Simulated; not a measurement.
# AlBSiH2: results and run times by method

AlBSiH2 has 5 atoms, and is taken here with a charge of +1 and with spin multiplicity 2. A run at the CCSD(T)/def2-TZVP level (117 basis functions) needed 20 s, on 1 thread of an Arm Neoverse V2. Every run below took under a minute.

Neighbour distances include: Al–Si 2.47 Å, B–Si 1.93 Å, Al–B 2.11 Å, Al–H 1.58 Å. Single points, run with an electronic-structure code. Settings: unrestricted. Hardware for each run: 1 thread of an Arm Neoverse V2.

| Method | Basis | Energy (hartree) | Wall time | Notes |
| --- | --- | --- | --- | --- |
| r²SCAN-D4 | def2-SVP (60 functions) | −557.31388 | 4.8 s | no search from other starts |
| HF | STO-3G (25 functions) | −549.86105 | 0.36 s |  |

No cost ratio is given, since the runs differ in settings.

Another geometry was used too. Neighbour distances include: Al–Si 2.41 Å, B–Si 1.90 Å, Al–B 2.50 Å, Al–H 1.57 Å. Single point, run with an electronic-structure code. Settings: def2-TZVP (117 functions); unrestricted. CCSD(T) (11 frozen orbitals) took 20 s on 1 thread of an Arm Neoverse V2. Result: energy −556.65036 hartree, correlation energy −0.28022 hartree.

Another geometry was used too. Neighbour distances include: Al–Si 2.28 Å, B–Si 1.83 Å, Al–B 2.21 Å, Al–H 1.59 Å. Single point, run with an electronic-structure code. Settings: def2-TZVPD (141 functions); unrestricted. PBE0 took 8.4 s on 1 thread of an Arm Neoverse V1. Result: energy −557.33465 hartree.

The CCSD(T)/def2-TZVP run was launched with `dft run input.yaml --threads 1 --pin off --max-ram 2610MiB --events-out events.jsonl --progress --plain --runs-dir runs`.

Each time is the wall time of a single run on a host shared with other jobs, which makes it rough. The program was a development build of December 2026, and later builds may differ in speed. Unless noted, its times include a search for a lower state from other starts. Results belong to these settings; their convergence is not shown here.
